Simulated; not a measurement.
How long does HSE06 take for In4Ga8As12?

The system is an interface cell of composition In4Ga8As12. A run at the HSE06 level (24 atoms, 4×4×1 k mesh) finished in 22 s, on one NVIDIA GB200 GPU and 8 threads of an Arm Neoverse V2. Every run below took under a minute.

Cell: 24 atoms, edges of 4.002, 4.002 and 40.857 Å, angles of 90°, 90° and 120°. Single point with forces, populations and analysis of states, run with an electronic-structure code. Settings: plane waves to 420 eV with PAW; a 4×4×1 k mesh; no spin polarisation. HSE06 took 22 s on one NVIDIA GB200 GPU and 8 threads of an Arm Neoverse V2. Result: gap 0.54 eV, largest force 0.108 eV/Å.

Another structure of this composition, at the start: 24 atoms, edges of 4.002, 4.002 and 40.941 Å, angles of 90°, 90° and 120°. Relaxation of the atoms and part of the cell, computed with an electronic-structure code. Further output: populations. Settings: plane waves to 420 eV with PAW; a 6×6×1 k mesh; no spin polarisation. PBEsol took 5.6 s on one NVIDIA GB200 GPU and 8 threads of an Arm Neoverse V2. Result: no gap.

The HSE06 run was launched with:
    dft run in.yaml --threads 8 --pin off --max-ram 118750MiB --runs-dir r --events-out ev --progress --plain --backend cuda --devices 0, --max-vram 170GiB

Each time is the wall time of a single run on a host shared with other jobs, which makes it rough. Other jobs may have used the GPU too. The program was a development build of December 2026, and later builds may differ in speed. Gaps lie between the cell's highest filled and lowest empty level on the k mesh. Results belong to these settings; their convergence is not shown here.
